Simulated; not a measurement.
# How long does r²SCAN take for LuZrCo2?

The system is a crystal of composition LuZrCo2. A relaxation of cell and atoms at the r²SCAN level (4 atoms, 12×12×12 k mesh) finished in 7.1 min, on 1 thread of an Arm Neoverse V1.

Starting cell: 4 atoms, space group Fm-3m, edges of 4.572 Å, angles of 60°, 16.90 Å³ per atom. Relaxations of cell and atoms, run with an electronic-structure code. Further output: populations. Settings: a 12×12×12 k mesh; spin-polarised. Each run used 1 thread of an Arm Neoverse V1.
- PBE (plane waves to 420 eV with PAW): 2.9 min; relaxed volume 16.86 Å³/atom, no gap, net moment 1.18 μB
- r²SCAN (plane waves to 500 eV with PAW): 7.1 min; relaxed volume 16.95 Å³/atom, no gap, net moment 1.30 μB

No ratio is drawn from the two times, since the runs differ in settings.

The r²SCAN run was launched with `dft run input.yaml --threads 1 --pin off --max-ram 2560MiB --backend cpu --events-out ev --progress --plain --runs-dir out`.

Each time is the wall time of a single run on a shared host, where other jobs can slow it. The program was a development build of December 2026, and later builds may differ in speed. With spin, its times can include a search for a lower state. Some runs may not have reached the lowest state. Results belong to these settings; their convergence is not shown here.
